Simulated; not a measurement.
# The cost of calculations on C2H5CuS

C2H5CuS has 9 atoms, and is taken here as neutral and with spin multiplicity 3, which need not be its ground state. A run at the PBE0-D4/def2-TZVP level (174 basis functions) needed 15 s, on 4 threads of an Arm Neoverse V1. Every run below took under a minute.

Neighbour distances include: Cu–S 2.14 Å, Cu–C 2.05 Å, C–C 1.37 Å, S–H 1.35 Å. Single points, computed with an electronic-structure code. Settings: def2-TZVP (174 functions); unrestricted; no search from other starts. Each run used 4 threads of an Arm Neoverse V1.

| Method | Energy (hartree) | Wall time | Notes |
| --- | --- | --- | --- |
| PBE-D4 | −2117.37709 | 3.7 s | started from an earlier run |
| r²SCAN-D4 | −2117.81002 | 17 s | started from an earlier run |
| PBE0-D4 | −2117.40717 | 15 s |  |

No ratio to PBE-D4 is drawn for r²SCAN-D4 or PBE0-D4, because of different settings or a start from an earlier run.

The PBE0-D4 run was launched with `dft run in.yaml --threads 4 --pin off --events-out ev --progress --plain --max-ram 3916MiB`.

Times are wall-clock times, each measured once on a host shared with other jobs, which makes it rough. The times of the program are those of a development build of December 2026. The results hold for the settings shown, and need not be converged.
